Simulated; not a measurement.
# Mg32HSe32: results and run times by method

The system is a supercell of composition Mg32HSe32 with a charge of +1 per cell. A relaxation of the atoms at the HSE06 level (65 atoms, 1×1×1 shifted k mesh) needed 41 s, on one NVIDIA GB200 GPU and 8 threads of an Arm Neoverse V2. Every run below took under a minute.

Starting cell: 65 atoms, edges of 11.874 Å, angles of 90°, 25.76 Å³ per atom. Relaxation of the atoms, computed with an electronic-structure code. Further output: populations and analysis of states. Settings: plane waves to 420 eV with PAW; a 1×1×1 shifted k mesh; no spin polarisation; symmetry off. HSE06 took 41 s on one NVIDIA GB200 GPU and 8 threads of an Arm Neoverse V2. Result: gap 4.35 eV.

Starting cell: 65 atoms, edges of 11.874 Å, angles of 90°, 25.76 Å³ per atom. Its atoms' positions may differ from those above. Relaxation of the atoms, run with an electronic-structure code. Further output: populations. Settings: plane waves to 420 eV with PAW; a 1×1×1 shifted k mesh; no spin polarisation; symmetry off. PBEsol took 11 s on one NVIDIA GB200 GPU and 8 threads of an Arm Neoverse V2. Result: gap 3.24 eV.

The HSE06 run was launched with `dft run in.yaml --threads 8 --pin off --max-ram 118750MiB --runs-dir r --events-out ev --progress --plain --backend cuda --devices 0, --max-vram 170GiB`.

Each time is the wall time of a single run on a host shared with other jobs, which makes it rough. Other jobs may have used the GPU too. The times of the program are those of a development build of December 2026. Gaps lie between the cell's highest filled and lowest empty level on the k mesh. Results belong to these settings; their convergence is not shown here.
